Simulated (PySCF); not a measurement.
# C8H13P at 2 levels of theory: results, times and hardware

C8H13P (SMILES C#CP1CCC(CC)C1) has 22 atoms, and is taken here as neutral and with spin multiplicity 1. An NMR calculation at the PBE0/pcSseg-1 level (225 basis functions) finished in 45 s in PySCF, on 1 thread of an Arm Neoverse V2.

Neighbour distances: C–P 1.78 to 1.88 Å, C–C 1.22 to 1.54 Å, C–H 1.07 to 1.11 Å. NMR calculations, run with PySCF 2.14.0 (with in-house routines). Settings: pcSseg-1 (225 functions); density fitting. Hardware for each run: 1 thread of an Arm Neoverse V2.
- PBE: 59 s; mean C shielding 129.4 ppm, mean H shielding 29.56 ppm, HOMO–LUMO gap 4.59 eV
- PBE0 (continuum solvent, dimethylsulfoxide): 45 s; mean C shielding 134.9 ppm, mean H shielding 29.59 ppm, HOMO–LUMO gap 6.69 eV

No cost ratio is given, since the runs differ in settings.

Times are wall-clock times, each measured once on a shared host, where other jobs can slow it. Results belong to these settings; their convergence is not shown here.
